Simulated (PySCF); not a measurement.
# The cost of calculations on C12H14BNO3S

C12H14BNO3S (SMILES CC1(C)SC2c3ccccc3[B-]3(O)OC(=O)C1[NH+]23) has 32 atoms, and is taken here as neutral and with spin multiplicity 1. An NMR calculation at the B3LYP/pcSseg-1 level (383 basis functions) needed 6.6 min in PySCF, on 1 thread of an AMD EPYC 9R14 (Zen 4). Every run below took under ten minutes.

Neighbour distances include: C–S 1.82 to 1.89 Å, C–O 1.20 to 1.30 Å, C–N 1.44 to 1.47 Å, B–O 1.38 to 1.51 Å. NMR calculations, computed with PySCF 2.14.0 (with in-house routines). Settings: pcSseg-1 (383 functions); density fitting. Each one ran with 1 thread of an AMD EPYC 9R14 (Zen 4).

| Method | Mean C shielding (ppm) | Mean H shielding (ppm) | HOMO–LUMO gap (eV) | Wall time | Notes |
| --- | --- | --- | --- | --- | --- |
| PBE | 76.1 | 27.60 | 4.36 | 7.4 min |  |
| B3LYP | 73.8 | 27.85 | 6.12 | 6.6 min |  |
| PBE0 | 79.9 | 27.68 | 6.51 | 5.1 min | also fields on a grid |

No ratio to PBE is drawn for B3LYP or PBE0, because of different settings or possibly different loads on the hosts. A busy host probably lengthened the runs of PBE, B3LYP and PBE0.

Each time is the wall time of a single run on a host shared with other jobs, which makes it rough. The results hold for the settings shown, and need not be converged.
